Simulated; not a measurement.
Pd2H2: results and run times by method

Pd2H2 has 4 atoms, and is taken here with a charge of −1 and with spin multiplicity 2. A run at the CCSD(T)/def2-TZVPD level (98 basis functions) took 60 s, on 4 threads of an Arm Neoverse V1, building on an earlier run. Every run below took under five minutes.

Neighbour distances: Pd–Pd 2.64 Å, Pd–H 1.66 Å. Single points, computed with an electronic-structure code. Settings: def2-TZVPD (98 functions); unrestricted; core potential. Each run used 4 threads of an Arm Neoverse V1.

Method     Energy (hartree)  Correlation energy (hartree)  Wall time  Notes
PBE-D4     −257.10028        –                             1.6 s      no search from other starts; started from an earlier run
r²SCAN-D4  −257.13543        –                             3.6 s      no search from other starts; started from an earlier run
PBE0-D4    −257.01256        –                             3.4 s
CCSD(T)    −256.21870        −1.03174                      60 s       no frozen orbitals; no search from other starts; started from an earlier run

No ratio to PBE-D4 is drawn for r²SCAN-D4, PBE0-D4 or CCSD(T), because of different settings or a start from an earlier run. The highest filled level lies above zero in at least one run, where the extra charge is then held only by the finite basis. ⟨S²⟩ of the unrestricted determinant reaches 1.55, against 0.75 for a pure spin state. The T1 diagnostic reaches 0.070, so coupled cluster is less dependable here than usual.

The CCSD(T) run was launched with:
    dft run in.yaml --threads 4 --pin off --events-out ev --progress --plain --max-ram 3916MiB

Times are wall-clock times, each measured once on a host shared with other jobs, which makes it rough. The times of the program are those of a development build of December 2026. Unless noted, its times include a search for a lower state from other starts. Results belong to these settings; their convergence is not shown here.
